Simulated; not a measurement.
Timings for PN2H3: r²SCAN and PBE0

PN2H3 (SMILES N=PN) has 6 atoms, and is taken here as neutral and with spin multiplicity 3, which need not be its ground state. A run at the PBE0/def2-TZVPD level (144 basis functions) finished in 36 s, on 1 thread of an AMD EPYC (Zen 3).

Neighbour distances: P–N 1.57 to 1.67 Å, N–H 1.01 to 1.02 Å. Single point, computed with an electronic-structure code. Settings: def2-TZVPD (144 functions); unrestricted. PBE0 took 36 s on 1 thread of an AMD EPYC (Zen 3). Result: energy −452.35432 hartree.

Another geometry was used too. Neighbour distances: P–N 1.55 to 1.65 Å, N–H 1.00 to 1.01 Å. Single point, computed with an electronic-structure code. Settings: def2-SVP (61 functions); unrestricted; no search from other starts. r²SCAN-D4 took 6.0 s on 1 thread of an AMD EPYC (Zen 3). Result: energy −452.25698 hartree.

The PBE0/def2-TZVPD run was launched with:
    dft run input.yaml --threads 1 --pin off --max-ram 2610MiB --events-out events.jsonl --progress --plain --runs-dir runs

Each time is the wall time of a single run on a shared host, where other jobs can slow it. The times of the program are those of a development build of December 2026. Unless noted, its times include a search for a lower state from other starts. The results hold for the settings shown, and need not be converged.
